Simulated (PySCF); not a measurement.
# C3H14OSi3 at 2 levels of theory: results, times and hardware

C3H14OSi3 (SMILES CC[SiH](O)C([SiH3])[SiH3]) has 21 atoms, and is taken here as neutral and with spin multiplicity 1. An NMR calculation at the PBE0/pcSseg-1 level (210 basis functions) needed 71 s in PySCF, on 1 thread of an Arm Neoverse N1. Every run below took under five minutes.

Neighbour distances include: Si–O 1.67 Å, Si–C 1.87 to 1.89 Å, C–C 1.53 Å, Si–H 1.49 to 1.50 Å. NMR calculations, run with PySCF 2.14.0 (with in-house routines). Settings: pcSseg-1 (210 functions); density fitting. Each one ran with 1 thread of an Arm Neoverse N1.

| Method | Mean C shielding (ppm) | Mean H shielding (ppm) | HOMO–LUMO gap (eV) | Wall time | Notes |
| --- | --- | --- | --- | --- | --- |
| KT3 | 178.3 | 28.95 | 6.38 | 90 s |  |
| PBE0 | 182.8 | 28.78 | 8.46 | 71 s | continuum solvent, methanol |

No ratio is drawn from the two times, since the runs differ in settings.

Each time is the wall time of a single run on a host shared with other jobs, which makes it rough. Results belong to these settings; their convergence is not shown here.
